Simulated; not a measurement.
# C5H14NNb: results and run times by method

C5H14NNb has 21 atoms, and is taken here as neutral and with spin multiplicity 1. A run at the CCSD(T)/def2-SVP level (185 basis functions) finished in 2.7 min, on 4 threads of an Arm Neoverse V2, building on an earlier run.

Neighbour distances include: Nb–N 1.75 Å, Nb–C 2.16 Å, C–N 1.42 Å, C–C 1.53 Å. Single points, run with an electronic-structure code. Settings: no search from other starts. Each one ran with 4 threads of an Arm Neoverse V2.

| Method | Basis | Energy (hartree) | Correlation energy (hartree) | HOMO–LUMO gap (eV) | Dipole (D) | Wall time | Notes |
| --- | --- | --- | --- | --- | --- | --- | --- |
| PBE-D4 | def2-TZVP (310 functions) | −310.50006 | – | 3.89 | – | 4.0 s | core potential; started from an earlier run |
| r²SCAN-D4 | def2-TZVP (310 functions) | −310.68955 | – | 4.24 | 0.07 | 10 s | core potential; started from an earlier run; also forces |
| HF | STO-3G (71 functions) | −3964.99461 | – | 13.63 | – | 0.50 s |  |
| PBE0-D4 | def2-TZVP (310 functions) | −310.48970 | – | 5.95 | – | 7.0 s | core potential; started from an earlier run |
| ωB97M-V | def2-TZVP (310 functions) | −310.55345 | – | 10.21 | – | 21 s | core potential; started from an earlier run |
| ωB97X-V | def2-TZVP (310 functions) | −310.68484 | – | 10.41 | – | 18 s | core potential; started from an earlier run |
| MP2 | def2-TZVP (310 functions) | −309.88952 | −1.50531 | – | – | 7.5 s | 6 frozen orbitals; core potential; started from an earlier run |
| RPA@PBE | def2-TZVP (310 functions) | −310.67001 | −2.37569 | – | – | 15 s | 6 frozen orbitals; core potential; started from an earlier run |
| CCSD(T) | def2-SVP (185 functions) | −309.45349 | −1.36244 | – | – | 2.7 min | 6 frozen orbitals; core potential; started from an earlier run |

No ratio to PBE-D4/def2-TZVP is drawn for the higher levels, because of different settings or a start from an earlier run.

The CCSD(T)/def2-SVP run was launched with `dft run in.yaml --threads 4 --pin off --events-out ev --progress --plain --max-ram 4787MiB`.

Each time is the wall time of a single run on a shared host, where other jobs can slow it. The program was a development build of December 2026, and later builds may differ in speed. Results belong to these settings; their convergence is not shown here.
